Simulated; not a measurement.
# The cost of calculations on LaSi3S3

The system is a crystal of composition LaSi3S3. A run at the r²SCAN level (7 atoms, 6×6×6 k mesh) took 18 s, on 1 thread of an Arm Neoverse V2. Every run below took under a minute.

Starting cell: 7 atoms, space group R-3m, edges of 6.511 Å, angles of 47.7°, 19.78 Å³ per atom. Relaxation of cell and atoms, computed with an electronic-structure code. Settings: plane waves to 420 eV with PAW; a 6×6×6 k mesh; no spin polarisation. PBE took 20 s on 1 thread of an Arm Neoverse V2. Result: relaxed volume 19.79 Å³/atom, no gap.

Another cell: 7 atoms, space group R-3m, edges of 6.513 Å, angles of 47.7°, 19.79 Å³ per atom. Single point with forces and stress, computed with an electronic-structure code. Settings: plane waves to 500 eV with PAW; a 6×6×6 k mesh; no spin polarisation. r²SCAN took 18 s on 1 thread of an Arm Neoverse V2. Result: no gap, pressure −0.8 GPa, largest force 0.097 eV/Å.

The r²SCAN run was launched with `dft run input.yaml --threads 1 --pin off --max-ram 2560MiB --backend cpu --events-out ev --progress --plain --runs-dir out`.

Each time is the wall time of a single run on a shared host, where other jobs can slow it. The program was a development build of December 2026, and later builds may differ in speed. Results belong to these settings; their convergence is not shown here.
